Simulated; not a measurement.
# What r²SCAN and CCSD(T) cost for C4H9FGeO

C4H9FGeO (SMILES C=[C](COC)[GeH2][F]) has 16 atoms, and is taken here as neutral and with spin multiplicity 1. A run at the CCSD(T)/def2-SVP level (161 basis functions) needed 64 s, on 4 threads of an Arm Neoverse V2.

Neighbour distances include: Ge–F 1.75 Å, Ge–C 1.94 Å, C–O 1.39 to 1.40 Å, C–C 1.34 to 1.50 Å. Single points, run with an electronic-structure code. Hardware for each run: 4 threads of an Arm Neoverse V2.
- MP2 (def2-TZVPP, 360 functions; 15 frozen orbitals): 11 s; energy −2407.92328 hartree, correlation energy −1.41016 hartree
- CCSD(T) (def2-SVP, 161 functions; 15 frozen orbitals): 64 s; energy −2407.09366 hartree, correlation energy −1.23656 hartree

No ratio is drawn from the two times, since the runs differ in settings.

Another geometry was used too. Neighbour distances include: Ge–F 1.76 Å, Ge–C 1.97 Å, C–O 1.40 to 1.41 Å, C–C 1.32 to 1.49 Å. Single point, run with an electronic-structure code. Settings: def2-SVP (161 functions); no search from other starts. r²SCAN-D4 took 1.9 s on 4 threads of an Arm Neoverse V2. Result: energy −2409.19905 hartree.

The CCSD(T)/def2-SVP run was launched with `dft run input.yaml --threads 4 --pin off --max-ram 7830MiB --events-out events.jsonl --progress --plain --runs-dir runs`.

Times are wall-clock times, each measured once on a host shared with other jobs, which makes it rough. The times of the program are those of a development build of December 2026. Unless noted, its times include a search for a lower state from other starts. Results belong to these settings; their convergence is not shown here.
